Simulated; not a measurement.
# How long does RPA@PBE take for Na11?

Na11 has 11 atoms, and is taken here with a charge of +1 and with spin multiplicity 1. A run at the RPA@PBE/def2-SVP level (165 basis functions) took 6.0 s, on 4 threads of an Intel Xeon Platinum 8488C (Sapphire Rapids), building on an earlier run. Every run below took under a minute.

Neighbour distances: Na–Na 3.36 to 4.00 Å. Single points, run with an electronic-structure code. Settings: no search from other starts; started from an earlier run. Each run used 4 threads of an Intel Xeon Platinum 8488C (Sapphire Rapids).
- PBE (def2-SVP, 165 functions): 3.5 s; energy −1783.23574 hartree, HOMO–LUMO gap 0.64 eV
- r²SCAN (def2-TZVP, 352 functions): 14 s; energy −1784.79302 hartree, HOMO–LUMO gap 0.71 eV
- PBE0 (def2-SVP, 165 functions): 6.0 s; energy −1783.38936 hartree, HOMO–LUMO gap 1.44 eV
- MP2 (def2-SVP, 165 functions; 11 frozen orbitals): 3.7 s; energy −1779.79722 hartree, correlation energy −0.14243 hartree
- RPA@PBE (def2-SVP, 165 functions; 11 frozen orbitals): 6.0 s; energy −1779.95220 hartree, correlation energy −0.33404 hartree

No ratio to PBE/def2-SVP is drawn for the higher levels, because of different settings or a start from an earlier run.

The RPA@PBE/def2-SVP run was launched with `dft run in.yaml --threads 4 --pin off --events-out ev --progress --plain --max-ram 4787MiB`.

Times are wall-clock times, each measured once on a host shared with other jobs, which makes it rough. The times of the program are those of a development build of December 2026. The results hold for the settings shown, and need not be converged.
